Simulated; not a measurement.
# Timings for CH5Al2: PBE, B3LYP and more

CH5Al2 has 8 atoms, and is taken here as neutral and with spin multiplicity 2. A run at the B3LYP-D4/def2-TZVPP level (185 basis functions) finished in 4.5 s, on 2 threads of an Arm Neoverse V2.

Neighbour distances: Al–Al 2.66 Å, Al–C 1.93 to 2.02 Å, Al–H 1.59 to 1.71 Å, C–H 1.09 Å. Single points, computed with an electronic-structure code. Settings: def2-TZVPP (185 functions); unrestricted. Hardware for each run: 2 threads of an Arm Neoverse V2.
- PBE-D4: 3.4 s; energy −525.61096 hartree
- r²SCAN-D4: 8.5 s; energy −525.86504 hartree
- B3LYP-D4: 4.5 s; energy −526.00381 hartree
- PBE0-D4: 4.6 s; energy −525.66519 hartree
- ωB97M-V: 16 s; energy −525.87225 hartree

No ratio to PBE-D4 is drawn for the higher levels, because of searches for a lower state.

The B3LYP-D4 run was launched with `dft run in.yaml --threads 2 --pin off --events-out ev --progress --plain --max-ram 4352MiB`.

Each time is the wall time of a single run on a host shared with other jobs, which makes it rough. The program was a development build of December 2026, and later builds may differ in speed. Unless noted, its times include a search for a lower state from other starts. Results belong to these settings; their convergence is not shown here.
